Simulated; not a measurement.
# What PBE and r²SCAN cost for AgTlO2

The system is a crystal of composition AgTlO2. A relaxation of cell and atoms at the r²SCAN level (8 atoms, 12×12×4 k mesh) took 3.4 min, on 1 thread of an Arm Neoverse V2.

Starting cell: 8 atoms, space group P6_3/mmc, edges of 3.491, 3.491 and 12.883 Å, angles of 90°, 90° and 120°, 16.99 Å³ per atom. Relaxations of cell and atoms, run with an electronic-structure code. Settings: a 12×12×4 k mesh; no spin polarisation.
- PBE (plane waves to 420 eV with PAW): 69 s on 1 thread of an Arm Neoverse V1; relaxed volume 17.03 Å³/atom, no gap
- r²SCAN (plane waves to 500 eV with PAW): 3.4 min on 1 thread of an Arm Neoverse V2; relaxed volume 16.27 Å³/atom, no gap

No cost ratio is given, since the runs differ in hardware and settings.

The r²SCAN run was launched with `dft run input.yaml --threads 1 --pin off --max-ram 2560MiB --backend cpu --events-out ev --progress --plain --runs-dir out`.

Each time is the wall time of a single run on a shared host, where other jobs can slow it. The times of the program are those of a development build of December 2026. Results belong to these settings; their convergence is not shown here.
